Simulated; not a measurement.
# CH7AlO2Si: results and run times by method

CH7AlO2Si has 12 atoms, and is taken here as neutral and with spin multiplicity 1. A geometry optimisation at the PBE0/def2-SVP level (113 basis functions) took 79 s, on 2 threads of an Arm Neoverse V2. Every run below took under five minutes.

Neighbour distances at the start include: Al–Si 2.89 Å, Si–O 1.68 to 1.77 Å, Al–O 1.81 Å, Al–C 1.96 Å. Geometry optimisations, run with an electronic-structure code. Settings: def2-SVP (113 functions).

| Method | Energy (hartree) | Dipole (D) | Wall time | Hardware |
| --- | --- | --- | --- | --- |
| PBE-D4 | −724.00135 | 1.12 | 13 s | 4 threads, Arm Neoverse V2 |
| PBE0 | −724.06139 | 1.57 | 79 s | 2 threads, Arm Neoverse V2 |

No ratio is drawn from the two times, since the runs differ in hardware and settings.

The PBE0 run was launched with `dft run input.yaml --threads 2 --pin off --max-ram 3072MiB --backend cpu --events-out ev --progress --plain --runs-dir out`.

Each time is the wall time of a single run on a shared host, where other jobs can slow it. The program was a development build of December 2026, and later builds may differ in speed. Unless noted, its times include a search for a lower state from other starts. The results hold for the settings shown, and need not be converged.
